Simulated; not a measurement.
# What HF and r²SCAN cost for C3H4BrFO

C3H4BrFO (SMILES COC(Br)=CF) has 10 atoms, and is taken here as neutral and with spin multiplicity 1. A run at the r²SCAN-D4/def2-SVP level (122 basis functions) took 2.5 s, on 2 threads of an Arm Neoverse V1. Every run below took under ten seconds.

Neighbour distances include: C–Br 1.92 Å, C–F 1.34 Å, C–O 1.34 to 1.42 Å, C–C 1.33 Å. Single points, computed with an electronic-structure code. Hardware for each run: 2 threads of an Arm Neoverse V1.
- r²SCAN-D4 (def2-SVP, 122 functions; no search from other starts): 2.5 s; energy −2865.20394 hartree
- HF (STO-3G, 47 functions): 0.26 s; energy −2831.03957 hartree

No cost ratio is given, since the runs differ in settings.

The r²SCAN-D4/def2-SVP run was launched with `dft run input.yaml --threads 2 --pin off --max-ram 4350MiB --events-out events.jsonl --progress --plain --runs-dir runs`.

Each time is the wall time of a single run on a shared host, where other jobs can slow it. The times of the program are those of a development build of December 2026. Unless noted, its times include a search for a lower state from other starts. Results belong to these settings; their convergence is not shown here.
